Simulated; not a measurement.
# The cost of calculations on CaMg3

The system is a periodic cell of composition CaMg3. A relaxation of cell and atoms at the r²SCAN level (4 atoms, 12×12×12 k mesh) needed 2.3 min, on 1 thread of a virtual AMD Turin (Zen 5). Every run below took under five minutes.

Starting cell: 4 atoms, edges of 5.260 Å, angles of 119.9°, 119.9° and 90.2°, 25.77 Å³ per atom. Relaxations of cell and atoms, computed with an electronic-structure code. Settings: a 12×12×12 k mesh; no spin polarisation.
- PBE (plane waves to 420 eV with PAW): 72 s on 1 thread of an Arm Neoverse V1; relaxed volume 26.15 Å³/atom, no gap
- r²SCAN (plane waves to 500 eV with PAW): 2.3 min on 1 thread of a virtual AMD Turin (Zen 5); relaxed volume 25.96 Å³/atom, no gap

No cost ratio is given, since the runs differ in hardware and settings.

The r²SCAN run was launched with `dft run input.yaml --threads 1 --pin off --max-ram 3072MiB --backend cpu --events-out ev --progress --plain --runs-dir out`.

Each time is the wall time of a single run on a host shared with other jobs, which makes it rough. The times of the program are those of a development build of December 2026. The results hold for the settings shown, and need not be converged.
